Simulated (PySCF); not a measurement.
# C5H15NSi2 at 2 levels of theory: results, times and hardware

C5H15NSi2 (SMILES CN([SiH2][SiH3])C1CCC1) has 23 atoms, and is taken here as neutral and with spin multiplicity 1. An NMR calculation at the PBE0/pcSseg-1 level (225 basis functions) took 1.8 min in PySCF, on 1 thread of an Arm Neoverse N1. Every run below took under five minutes.

Neighbour distances include: Si–Si 2.35 Å, Si–N 1.74 Å, C–N 1.44 Å, C–C 1.54 to 1.55 Å. NMR calculations, run with PySCF 2.14.0 (with in-house routines). Settings: pcSseg-1 (225 functions); density fitting. Hardware for each run: 1 thread of an Arm Neoverse N1.

| Method | Mean C shielding (ppm) | Mean H shielding (ppm) | HOMO–LUMO gap (eV) | Wall time | Notes |
| --- | --- | --- | --- | --- | --- |
| PBE0 | 148.8 | 28.45 | 6.58 | 1.8 min | also field gradients and fields on a grid |
| ωB97X-D | 149.4 | 28.62 | 10.19 | 1.8 min |  |

No cost ratio is given, since the runs differ in settings.

Each time is the wall time of a single run on a shared host, where other jobs can slow it. Results belong to these settings; their convergence is not shown here.
